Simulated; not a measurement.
# How long does r²SCAN take for C4H7NO?

C4H7NO (SMILES CN=CCC=O) has 13 atoms, and is taken here as neutral and with spin multiplicity 1. A run at the r²SCAN-D4/def2-SVP level (119 basis functions) needed 2.1 s, on 2 threads of an Intel Xeon at 2.7 GHz. Every run below took under ten seconds.

Neighbour distances: C–O 1.20 Å, C–N 1.25 to 1.44 Å, C–C 1.50 to 1.52 Å, C–H 1.08 to 1.11 Å. Single points, computed with an electronic-structure code. Hardware for each run: 2 threads of an Intel Xeon at 2.7 GHz.
- r²SCAN-D4 (def2-SVP, 119 functions; no search from other starts): 2.1 s; energy −286.18658 hartree
- HF (STO-3G, 37 functions): 0.36 s; energy −281.20193 hartree

No cost ratio is given, since the runs differ in settings.

The r²SCAN-D4/def2-SVP run was launched with `dft run input.yaml --threads 2 --pin off --max-ram 4350MiB --events-out events.jsonl --progress --plain --runs-dir runs`.

Each time is the wall time of a single run on a shared host, where other jobs can slow it. The program was a development build of December 2026, and later builds may differ in speed. Unless noted, its times include a search for a lower state from other starts. Results belong to these settings; their convergence is not shown here.
